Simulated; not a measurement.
What PBE and B2PLYP cost for C6HF5

C6HF5 has 12 atoms, and is taken here with a charge of −1 and with spin multiplicity 2. A run at the B2PLYP/def2-TZVPPD level finished in 61 s, on 8 threads of an Arm Neoverse V1.

Neighbour distances: C–F 1.36 to 1.42 Å, C–C 1.37 to 1.41 Å, C–H 1.08 Å. Single points, computed with an electronic-structure code. Settings: def2-TZVPPD; unrestricted. Each run used 8 threads of an Arm Neoverse V1.

Method     Energy (hartree)  Wall time  Notes
LDA        −723.53362        5.7 s
PBE-D4     −728.00827        20 s
r²SCAN-D4  −728.40570        21 s
B3LYP-D4   −728.74813        39 s
PBE0-D4    −727.99795        21 s
ωB97M-V    −728.54161        1.8 min
B2PLYP     −728.26992        61 s       11 frozen orbitals

No ratio to PBE-D4 is drawn for the higher levels, because of searches for a lower state.

The B2PLYP run was launched with:
    dft run input.yaml --threads 8 --pin off --max-ram 22528MiB --backend cpu --events-out ev --progress --plain --runs-dir out

Times are wall-clock times, each measured once on a host shared with other jobs, which makes it rough. The program was a development build of December 2026, and later builds may differ in speed. Unless noted, its times include a search for a lower state from other starts. Results belong to these settings; their convergence is not shown here.
